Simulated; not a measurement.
The cost of calculations on Mg2H2

Mg2H2 has 4 atoms, and is taken here as neutral and with spin multiplicity 3, which need not be its ground state. A geometry optimisation at the PBE0/def2-TZVP level (76 basis functions) needed 28 s, on 1 thread of an Arm Neoverse V1. Every run below took under a minute.

Neighbour distances at the start: Mg–Mg 3.10 Å, Mg–H 2.14 Å. Geometry optimisation, computed with an electronic-structure code. Settings: def2-TZVP (76 functions); unrestricted. PBE0 took 28 s on 1 thread of an Arm Neoverse V1. Result: energy −401.07098 hartree.

Neighbour distances at the start: Mg–Mg 2.89 Å, Mg–H 1.73 Å. Geometry optimisation, run with an electronic-structure code. Settings: def2-TZVP (76 functions); unrestricted; no search from other starts. PBE-D4 took 46 s on 4 threads of an Arm Neoverse V1. Result: energy −401.01668 hartree, dipole 2.60 D.

The PBE0 run was launched with:
    dft run in.yaml --threads 1 --pin off --events-out ev --progress --plain --max-ram 2176MiB

Times are wall-clock times, each measured once on a host shared with other jobs, which makes it rough. The program was a development build of December 2026, and later builds may differ in speed. Unless noted, its times include a search for a lower state from other starts. The results hold for the settings shown, and need not be converged.
